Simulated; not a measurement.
# The cost of calculations on Tl3Pb

The system is a crystal of composition Tl3Pb. A relaxation of cell and atoms at the r²SCAN level (4 atoms, 6×6×6 k mesh) finished in 37 s, on 1 thread of an Arm Neoverse V2. Every run below took under a minute.

Starting cell: 4 atoms, space group Fm-3m, edges of 5.017 Å, angles of 60°, 22.33 Å³ per atom. Relaxation of cell and atoms, run with an electronic-structure code. Settings: plane waves to 500 eV with PAW; a 6×6×6 k mesh; no spin polarisation. r²SCAN took 37 s on 1 thread of an Arm Neoverse V2. Result: relaxed volume 30.09 Å³/atom, no gap.

Starting cell: 4 atoms, space group Fm-3m, edges of 5.441 Å, angles of 60°, 28.48 Å³ per atom. Relaxation of cell and atoms, computed with an electronic-structure code. Settings: plane waves to 420 eV with PAW; a 10×10×10 k mesh; no spin polarisation. PBEsol took 28 s on 1 thread of an Arm Neoverse V1. Result: relaxed volume 29.08 Å³/atom, no gap.

The r²SCAN run was launched with `dft run input.yaml --threads 1 --pin off --max-ram 2560MiB --backend cpu --events-out ev --progress --plain --runs-dir out`.

Each time is the wall time of a single run on a host shared with other jobs, which makes it rough. The times of the program are those of a development build of December 2026. Results belong to these settings; their convergence is not shown here.
